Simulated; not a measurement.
# AlSi7O15 at 4 levels of theory: results, times and hardware

The system is a supercell of composition AlSi7O15 with a charge of +1 per cell. A run at the HSE06 level (23 atoms, 1×1×1 shifted k mesh) needed 7.7 s, on 8 threads of an Arm Neoverse V2, building on an earlier run.

Cell: 23 atoms, edges of 8.726, 8.726 and 7.186 Å, angles of 65.7°, 65.7° and 48.6°, 15.93 Å³ per atom. Single points with forces, computed with an electronic-structure code. Settings: a 1×1×1 shifted k mesh; no spin polarisation. Each run used 8 threads of an Arm Neoverse V2.
- LDA (plane waves to 420 eV with PAW (an earlier set)): 1.3 s; gap 5.07 eV, largest force 0.813 eV/Å
- PBE (plane waves to 550 eV with PAW (an earlier set)): 1.7 s; gap 5.23 eV, largest force 0.034 eV/Å
- r²SCAN (plane waves to 500 eV with PAW (an earlier set)): 2.5 s; gap 5.91 eV, largest force 0.692 eV/Å
- HSE06 (plane waves to 420 eV with PAW (an earlier set); started from an earlier run; also populations and analysis of states): 7.7 s; gap 7.03 eV, largest force 0.824 eV/Å

No ratio to PBE is drawn for r²SCAN or HSE06, since the runs differ in settings. From LDA to HSE06 the gap goes from 5.07 to 7.03 eV.

The HSE06 run was launched with `dft run input.yaml --threads 8 --pin off --max-ram 18841MiB --backend cpu --events-out ev --progress --plain --runs-dir out`.

Times are wall-clock times, each measured once on a host shared with other jobs, which makes it rough. The times of the program are those of a development build of December 2026. Gaps lie between the cell's highest filled and lowest empty level on the k mesh. The 1×1×1 mesh is coarse, and a denser one would cost more. Results belong to these settings; their convergence is not shown here.
